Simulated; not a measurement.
# ZnSiH6O2 at 2 levels of theory: results, times and hardware

ZnSiH6O2 has 10 atoms, and is taken here as neutral and with spin multiplicity 1. A geometry optimisation at the PBE0-D4/def2-SVP level (107 basis functions) finished in 73 s, on 2 threads of an Intel Xeon Platinum 8488C (Sapphire Rapids). Every run below took under five minutes.

Neighbour distances at the start: Zn–Si 2.33 Å, Zn–O 1.78 Å, Si–H 1.50 Å, O–H 0.96 to 0.97 Å. No bond of normal length joins ZnSiH4O and H2O, which come within 2.15 Å. Geometry optimisation, computed with an electronic-structure code. Settings: def2-SVP (107 functions). PBE0-D4 took 73 s on 2 threads of an Intel Xeon Platinum 8488C (Sapphire Rapids). Result: energy −2221.97568 hartree, dipole 1.91 D.

Neighbour distances at the start: Zn–Si 2.33 Å, Zn–O 1.80 Å, Si–H 1.51 Å, O–H 0.98 to 0.99 Å. No bond of normal length joins ZnSiH4O and H2O, which come within 2.06 Å. Geometry optimisation, computed with an electronic-structure code. Settings: def2-SVP (107 functions). BLYP took 52 s on 4 threads of an Arm Neoverse N1. Result: energy −2222.53213 hartree, dipole 1.55 D.

The PBE0-D4 run was launched with `dft run input.yaml --threads 2 --pin off --max-ram 3072MiB --backend cpu --events-out ev --progress --plain --runs-dir out`.

Each time is the wall time of a single run on a shared host, where other jobs can slow it. The times of the program are those of a development build of December 2026. Unless noted, its times include a search for a lower state from other starts. Results belong to these settings; their convergence is not shown here.
